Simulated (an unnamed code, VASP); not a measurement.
# What r²SCAN cost for YCuCl4

The system is a crystal of composition YCuCl4. A relaxation of cell and atoms at the r²SCAN+rVV10 level (6 atoms, 6×6×6 k mesh) needed 1.9 min in the unnamed code, on 2 threads of an Arm Neoverse V1.

Starting cell: 6 atoms, space group R-3m, edges of 6.820 Å, angles of 42.5°, 21.83 Å³ per atom. Relaxation of cell and atoms, computed with the unnamed code. Settings: plane waves to 500 eV with PAW; a 6×6×6 k mesh; no spin polarisation. r²SCAN+rVV10 took 1.9 min on 2 threads of an Arm Neoverse V1. Result: relaxed volume 22.28 Å³/atom, gap 1.77 eV.

The cell is the same as at the start above. Single point with forces and stress, run with VASP 6.6.1. Settings: plane waves to 600 eV with PAW (Cl, Cu, Y_sv); a 6×6×6 k mesh; no spin polarisation; PBEsol with 1 MPI rank on an AMD EPYC (Zen 5). Result: gap 1.42 eV, pressure 0.0 GPa, largest force 0.014 eV/Å.

The r²SCAN+rVV10 run was launched with `dft run input.yaml --threads 2 --pin off --max-ram 2211MiB --backend cpu --events-out ev --progress --plain --runs-dir out`.

Times are wall-clock times, each measured once on a host shared with other jobs, which makes it rough. The times of the unnamed code are those of a development build of December 2026. Gaps are read on the k mesh, which can miss the band edges. Results belong to these settings; their convergence is not shown here.
